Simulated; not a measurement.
Timings for NaB: PBE, full CI and more

NaB has 2 atoms, and is taken here with a charge of +1 and with spin multiplicity 2. A run at the full CI/pcseg-2 level (49 basis functions) needed 3.5 s, on 1 thread of an Arm Neoverse V1. Every run below took under five minutes.

Neighbour distances: Na–B 2.86 Å. The geometry need not be a minimum. Single points, computed with an electronic-structure code.

Method          Basis                     Energy (hartree)  Correlation energy (hartree)  Wall time  Hardware                                       Notes
PBE             cc-pVQZ (114 functions)   −186.60611        –                             2.9 s      1 thread, Intel Xeon 6975P-C (Granite Rapids)  unrestricted
r²SCAN          cc-pVQZ (114 functions)   −186.72135        –                             7.0 s      1 thread, Intel Xeon 6975P-C (Granite Rapids)  unrestricted
HF              cc-pVQZ (114 functions)   −186.22976        –                             1.3 s      1 thread, Intel Xeon 6975P-C (Granite Rapids)  unrestricted
B3LYP           cc-pVQZ (114 functions)   −186.78699        –                             2.9 s      1 thread, Intel Xeon 6975P-C (Granite Rapids)  unrestricted
PBE0            cc-pVQZ (114 functions)   −186.62969        –                             1.8 s      1 thread, Intel Xeon 6975P-C (Granite Rapids)  unrestricted
ωB97M-V         cc-pVQZ (114 functions)   −186.74733        –                             9.0 s      1 thread, Intel Xeon 6975P-C (Granite Rapids)  unrestricted
B2PLYP          cc-pVQZ (114 functions)   −186.63188        –                             3.1 s      1 thread, Intel Xeon 6975P-C (Granite Rapids)  6 frozen orbitals; unrestricted
MP2             6-31++G** (42 functions)  −186.24312        −0.03653                      0.66 s     1 thread, Arm Neoverse V1                      6 frozen orbitals; unrestricted
RPA@PBE         cc-pVQZ (114 functions)   −186.35119        −0.13178                      6.0 s      1 thread, Intel Xeon 6975P-C (Granite Rapids)  6 frozen orbitals; unrestricted
SC-NEVPT2(3,6)  6-31G (22 functions)      −186.24489        –                             0.24 s     1 thread, Arm Neoverse V1                      frozen core; restricted open-shell; no search from other starts
CCSD(T)         cc-pVQZ (114 functions)   −186.29604        −0.06627                      16 s       1 thread, Intel Xeon 6975P-C (Granite Rapids)  6 frozen orbitals; unrestricted
CCSDT           cc-pVQZ (114 functions)   −186.29645        −0.06667                      1.7 min    1 thread, Intel Xeon 6975P-C (Granite Rapids)  6 frozen orbitals; unrestricted
full CI         pcseg-2 (49 functions)    −186.27734        –                             3.5 s      1 thread, Arm Neoverse V1                      6 frozen orbitals; restricted open-shell; also forces

No ratio to PBE/cc-pVQZ is drawn for the higher levels, because of different hardware or settings or searches for a lower state. CCSDT/cc-pVQZ lies 0.41 millihartree below CCSD(T)/cc-pVQZ.

The full CI/pcseg-2 run was launched with:
    dft run in.yaml --threads 1 --pin off --events-out ev --progress --plain --max-ram 2393MiB

Times are wall-clock times, each measured once on a host shared with other jobs, which makes it rough. The program was a development build of December 2026, and later builds may differ in speed. Unless noted, its times include a search for a lower state from other starts. Results belong to these settings; their convergence is not shown here.
